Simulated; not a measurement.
# Ga4H6O9 at 6 levels of theory: results, times and hardware

Ga4H6O9 has 19 atoms, and is taken here as neutral and with spin multiplicity 1. A run at the RPA@PBE/def2-SVP level (284 basis functions) needed 33 s, on 4 threads of an Arm Neoverse V1, building on an earlier run.

Neighbour distances include: Ga–Ga 2.61 to 2.88 Å, Ga–O 1.77 to 2.07 Å, O–O 1.46 Å, Ga–H 1.54 Å. Single points, computed with an electronic-structure code. Settings: no search from other starts. Each run used 4 threads of an Arm Neoverse V1.
- PBE-D4 (def2-SVP, 284 functions; started from an earlier run): 14 s; energy −8377.01583 hartree, HOMO–LUMO gap 3.72 eV
- r²SCAN-D4 (def2-SVP, 284 functions; started from an earlier run; also forces): 26 s; energy −8378.52119 hartree, HOMO–LUMO gap 4.46 eV, dipole 7.59 D
- HF (STO-3G, 123 functions): 4.4 s; energy −8271.96789 hartree, HOMO–LUMO gap 12.97 eV
- PBE0-D4 (def2-SVP, 284 functions; started from an earlier run): 26 s; energy −8377.15192 hartree, HOMO–LUMO gap 6.34 eV
- MP2 (def2-SVP, 284 functions; 45 frozen orbitals; started from an earlier run): 35 s; energy −8371.56997 hartree, correlation energy −2.54453 hartree
- RPA@PBE (def2-SVP, 284 functions; 45 frozen orbitals; started from an earlier run): 33 s; energy −8372.47181 hartree, correlation energy −3.67234 hartree

No ratio to PBE-D4/def2-SVP is drawn for the higher levels, because of different settings or a start from an earlier run.

The RPA@PBE/def2-SVP run was launched with `dft run in.yaml --threads 4 --pin off --events-out ev --progress --plain --max-ram 6963MiB`.

Times are wall-clock times, each measured once on a host shared with other jobs, which makes it rough. The program was a development build of December 2026, and later builds may differ in speed. Results belong to these settings; their convergence is not shown here.
